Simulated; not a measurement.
# How long does r²SCAN50 take for ZrNH4O2F?

ZrNH4O2F (SMILES [NH2][Zr]([OH])([OH])[F]) has 9 atoms, and is taken here as neutral and with spin multiplicity 3, which need not be its ground state. A run at the r²SCAN50/ANO-RCC-VTZP level (244 basis functions) finished in 2.0 min, on 4 threads of an Intel Xeon Platinum 8259CL (Cascade Lake). Every run below took under five minutes.

Neighbour distances include: Zr–F 1.93 Å, Zr–O 1.92 Å, Zr–N 2.03 Å, O–H 0.95 Å. Single point, computed with an electronic-structure code. Settings: def2-mTZVP (131 functions); unrestricted; no search from other starts; core potential. revPBE-D4 took 2.3 s on 4 threads of an Intel Xeon Platinum 8259CL (Cascade Lake). Result: energy −354.62771 hartree.

Another geometry was used too. Neighbour distances include: Zr–F 2.05 Å, Zr–O 1.87 to 1.95 Å, Zr–N 2.03 Å, O–H 0.89 to 1.00 Å. The geometry need not be a minimum. Single point, run with an electronic-structure code. Settings: ANO-RCC-VTZP (244 functions); restricted open-shell. r²SCAN50 took 2.0 min on 4 threads of an Intel Xeon Platinum 8259CL (Cascade Lake). Result: energy −3905.92313 hartree.

The r²SCAN50/ANO-RCC-VTZP run was launched with `dft run in.yaml --threads 4 --pin off --events-out ev --progress --plain --max-ram 10444MiB`.

Each time is the wall time of a single run on a shared host, where other jobs can slow it. The program was a development build of December 2026, and later builds may differ in speed. Unless noted, its times include a search for a lower state from other starts. The results hold for the settings shown, and need not be converged.
